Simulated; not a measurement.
What PBE and CCSD(T) cost for C2H7NSSi

C2H7NSSi (SMILES C=CS[SiH2]N) has 12 atoms, and is taken here as neutral and with spin multiplicity 1. A run at the CCSD(T)/def2-TZVPP level (275 basis functions) needed 3.0 min, on 4 threads of an Arm Neoverse V1.

Neighbour distances include: Si–S 2.15 Å, C–S 1.76 Å, Si–N 1.71 Å, C–C 1.33 Å. Single points, run with an electronic-structure code. Each one ran with 4 threads of an Arm Neoverse V1.

Method     Basis                       Energy (hartree)  Correlation energy (hartree)  HOMO–LUMO gap (eV)  Dipole (D)  Wall time  Notes
PBE-D4     def2-TZVPP (275 functions)  −822.47805        –                             4.31                1.92        2.9 s      also forces
r²SCAN-D4  def2-TZVPP (275 functions)  −822.83691        –                             4.72                1.97        5.5 s      also forces
PBE0-D4    def2-TZVPP (275 functions)  −822.55221        –                             6.35                –           3.5 s
ωB97M-V    def2-TZVPP (275 functions)  −822.85941        –                             10.50               1.94        13 s       also forces
ωB97X-V    def2-TZVPP (275 functions)  −822.81968        –                             10.77               –           9.0 s
B2PLYP     def2-TZVPP (275 functions)  −822.60244        –                             –                   –           6.5 s      13 frozen orbitals
MP2        def2-QZVPP (521 functions)  −821.76265        −0.90113                      –                   –           27 s       13 frozen orbitals
CCSD(T)    def2-TZVPP (275 functions)  −821.76635        −0.93169                      –                   –           3.0 min    13 frozen orbitals

With matching settings and hardware, r²SCAN-D4/def2-TZVPP took about 1.9 times as long as PBE-D4/def2-TZVPP, and ωB97M-V/def2-TZVPP about 4.4 times. No ratio to PBE-D4/def2-TZVPP is drawn for the other higher levels, since the runs differ in settings.

The CCSD(T)/def2-TZVPP run was launched with:
    dft run in.yaml --threads 4 --pin off --events-out ev --progress --plain --max-ram 10444MiB

Each time is the wall time of a single run on a shared host, where other jobs can slow it. The times of the program are those of a development build of December 2026. Unless noted, its times include a search for a lower state from other starts. The results hold for the settings shown, and need not be converged.
